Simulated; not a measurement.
# What r²SCAN and CCSD(T) cost for C4H6FOP

C4H6FOP (SMILES CC(=O)P=C(C)F) has 13 atoms, and is taken here as neutral and with spin multiplicity 1. A run at the CCSD(T)/def2-SVP level (132 basis functions) needed 22 s, on 4 threads of an Arm Neoverse V1. Every run below took under a minute.

Neighbour distances include: C–P 1.71 to 1.91 Å, C–F 1.35 Å, C–O 1.21 Å, C–C 1.48 to 1.52 Å. Single points, computed with an electronic-structure code. Each one ran with 4 threads of an Arm Neoverse V1.

| Method | Basis | Energy (hartree) | Correlation energy (hartree) | Wall time | Notes |
| --- | --- | --- | --- | --- | --- |
| MP2 | def2-TZVPP (312 functions) | −671.38176 | −1.28358 | 8.4 s | 11 frozen orbitals |
| CCSD(T) | def2-SVP (132 functions) | −670.70429 | −1.11588 | 22 s | 11 frozen orbitals |

No cost ratio is given, since the runs differ in settings.

Another geometry was used too. Neighbour distances include: C–P 1.69 to 1.87 Å, C–F 1.36 Å, C–O 1.20 Å, C–C 1.48 to 1.50 Å. Single point, run with an electronic-structure code. Settings: def2-SVP (132 functions); no search from other starts. r²SCAN-D4 took 1.8 s on 4 threads of an Arm Neoverse V1. Result: energy −671.86455 hartree.

The CCSD(T)/def2-SVP run was launched with `dft run input.yaml --threads 4 --pin off --max-ram 7830MiB --events-out events.jsonl --progress --plain --runs-dir runs`.

Each time is the wall time of a single run on a host shared with other jobs, which makes it rough. The times of the program are those of a development build of December 2026. Unless noted, its times include a search for a lower state from other starts. Results belong to these settings; their convergence is not shown here.
